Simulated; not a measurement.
# What PBE and HSE06 cost for AgInSeS

The system is a crystal of composition AgInSeS. A run at the HSE06 level (8 atoms, 4×4×4 k mesh) needed 6.3 min, on 4 threads of an Arm Neoverse V1. Every run below took under ten minutes.

Cell: 8 atoms, space group I2_12_12_1, edges of 7.198 Å, angles of 131.4°, 129.9° and 72.4°, 26.23 Å³ per atom. Single points with forces, stress and bands on a path, computed with an electronic-structure code. Settings: no spin polarisation. Hardware for each run: 4 threads of an Arm Neoverse V1.
- PBE (plane waves to 420 eV with PAW; 6×6×6 mesh): 35 s; gap 0.23 eV, pressure 1.6 GPa, largest force 0.199 eV/Å
- r²SCAN (plane waves to 500 eV with PAW; 6×6×6 mesh): 39 s; gap 0.64 eV, pressure 0.0 GPa, largest force 0.003 eV/Å
- HSE06 (plane waves to 420 eV with PAW; 4×4×4 mesh; also fields on a grid): 6.3 min; gap 1.22 eV, pressure 0.2 GPa, largest force 0.142 eV/Å
- PBE0 (plane waves to 420 eV with PAW; 4×4×4 mesh): 6.3 min; gap 1.83 eV, pressure 0.1 GPa, largest force 0.164 eV/Å

No ratio to PBE is drawn for r²SCAN, HSE06 or PBE0, since the runs differ in settings.

Starting cell: 8 atoms, space group I2_12_12_1, edges of 7.289 Å, angles of 131.5°, 130.5° and 71.9°, 26.99 Å³ per atom. Relaxation of cell and atoms, run with an electronic-structure code. Settings: plane waves to 500 eV with PAW; a 6×6×6 k mesh; no spin polarisation. r²SCAN took 3.4 min on 4 threads of an Arm Neoverse V1. Result: relaxed volume 26.23 Å³/atom, gap 0.64 eV.

The HSE06 run was launched with `dft run input.yaml --threads 4 --pin off --max-ram 5529MiB --backend cpu --events-out ev --progress --plain --runs-dir out`.

Each time is the wall time of a single run on a host shared with other jobs, which makes it rough. The program was a development build of December 2026, and later builds may differ in speed. Gaps are read on the k mesh, which can miss the band edges. Results belong to these settings; their convergence is not shown here.
